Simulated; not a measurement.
# What BLYP and CCSD(T) cost for BGeSiH4Cl

BGeSiH4Cl has 8 atoms, and is taken here as neutral and with spin multiplicity 1. A run at the CCSD(T)/def2-TZVPP level (219 basis functions) needed 91 s, on 4 threads of an Arm Neoverse V2. Every run below took under five minutes.

Neighbour distances include: B–Ge 1.92 Å, Si–Cl 2.04 Å, B–Si 1.86 Å, Ge–H 1.54 Å. Single points, run with an electronic-structure code. Each run used 4 threads of an Arm Neoverse V2.

| Method | Basis | Energy (hartree) | Correlation energy (hartree) | HOMO–LUMO gap (eV) | Dipole (D) | Wall time | Notes |
| --- | --- | --- | --- | --- | --- | --- | --- |
| BLYP-D4 | def2-TZVPP (219 functions) | −2854.01877 | – | 2.28 | – | 2.2 s |  |
| revPBE-D4 | def2-TZVPP (219 functions) | −2853.68116 | – | 2.34 | – | 2.0 s |  |
| B97M-V | def2-TZVPP (219 functions) | −2853.40361 | – | 2.54 | – | 9.0 s |  |
| r²SCAN-D4 | def2-TZVPP (219 functions) | −2853.88740 | – | 2.55 | 1.39 | 5.5 s | also forces |
| CAM-B3LYP-D4 | def2-TZVPP (219 functions) | −2854.08593 | – | 5.72 | – | 3.9 s |  |
| HSE06-D4 | def2-TZVPP (219 functions) | −2853.38620 | – | 3.02 | – | 3.6 s |  |
| PBE0-D4 | def2-TZVPP (219 functions) | −2853.40204 | – | 3.76 | – | 3.3 s |  |
| PBE-QIDH | def2-TZVPP (219 functions) | −2852.88915 | – | – | – | 7.0 s | 20 frozen orbitals |
| MP2 | def2-QZVPP (406 functions) | −2851.84715 | −0.97065 | – | – | 22 s | 20 frozen orbitals |
| RPA@PBE | def2-TZVPP (219 functions) | −2851.88064 | −1.13321 | – | – | 5.5 s | 20 frozen orbitals |
| CCSD(T) | def2-TZVPP (219 functions) | −2851.55923 | −0.74702 | – | – | 91 s | 20 frozen orbitals |

With matching settings and hardware, PBE-QIDH/def2-TZVPP took about 3.2 times as long as BLYP-D4/def2-TZVPP, RPA@PBE/def2-TZVPP about 2.6 times and CCSD(T)/def2-TZVPP about 42 times. No ratio to BLYP-D4/def2-TZVPP is drawn for r²SCAN-D4/def2-TZVPP or MP2/def2-QZVPP, since the runs differ in settings.

The CCSD(T)/def2-TZVPP run was launched with `dft run in.yaml --threads 4 --pin off --events-out ev --progress --plain --max-ram 10444MiB`.

Each time is the wall time of a single run on a host shared with other jobs, which makes it rough. The times of the program are those of a development build of December 2026. Unless noted, its times include a search for a lower state from other starts. The results hold for the settings shown, and need not be converged.
